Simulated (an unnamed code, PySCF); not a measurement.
# C4H12OSi at 3 levels of theory: results, times and hardware

C4H12OSi (SMILES CC(C)CO[SiH3]) has 18 atoms, and is taken here as neutral and with spin multiplicity 1.

Neighbour distances include: Si–O 1.61 Å, C–O 1.40 Å, C–C 1.53 Å, Si–H 1.45 to 1.47 Å. Single points, run with the unnamed code. Each one ran with 4 threads of an Arm Neoverse V1.
- r²SCAN-D4 (def2-SVP, 148 functions; no search from other starts): 2.0 s; energy −523.95190 hartree
- HF (STO-3G, 46 functions): 0.18 s; energy −516.08410 hartree

No ratio is drawn from the two times, since the runs differ in settings.

Another geometry was used too. Neighbour distances include: Si–O 1.62 Å, C–O 1.40 Å, C–C 1.53 Å, Si–H 1.45 to 1.47 Å. NMR calculation with field gradients and fields on a grid, computed with PySCF 2.14.0 (with in-house routines). Settings: pcSseg-1 (169 functions); density fitting; PBE0. Result: mean C shielding 148.8 ppm, mean H shielding 29.29 ppm, HOMO–LUMO gap 8.52 eV.

The r²SCAN-D4/def2-SVP run was launched with `dft run input.yaml --threads 4 --pin off --max-ram 7830MiB --events-out events.jsonl --progress --plain --runs-dir runs`.

Times are wall-clock times, each measured once on a host shared with other jobs, which makes it rough. The times of the unnamed code are those of a development build of December 2026. Unless noted, its times include a search for a lower state from other starts. Results belong to these settings; their convergence is not shown here.
